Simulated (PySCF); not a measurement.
# LaI4 at 2 levels of theory: results, times and hardware

LaI4 has 5 atoms, and is taken here with a charge of −1 and with spin multiplicity 1. A run at the M06-L level (136 basis functions) finished in 7.3 s in PySCF, on 4 threads of an Intel Xeon 6975P-C (Granite Rapids), building on an earlier run. Every run below took under ten seconds.

Neighbour distances: La–I 3.05 Å. Single points with forces, computed with PySCF 2.14.0. Settings: La def2-SVP with ECP46, I def2-SVP with ECP28 (136 functions); density fitting; started from an earlier run. Each one ran with 4 threads of an Intel Xeon 6975P-C (Granite Rapids).
- M06-L: 7.3 s; energy −1223.48330 hartree, HOMO–LUMO gap 4.42 eV
- TPSS: 7.8 s; energy −1222.38809 hartree, HOMO–LUMO gap 4.28 eV

No ratio is drawn from the two times, because of a start from an earlier run.

The M06-L run was launched with `OMP_NUM_THREADS=4 python run.py`.

Each time is the wall time of a single run on a shared host, where other jobs can slow it. Results belong to these settings; their convergence is not shown here.
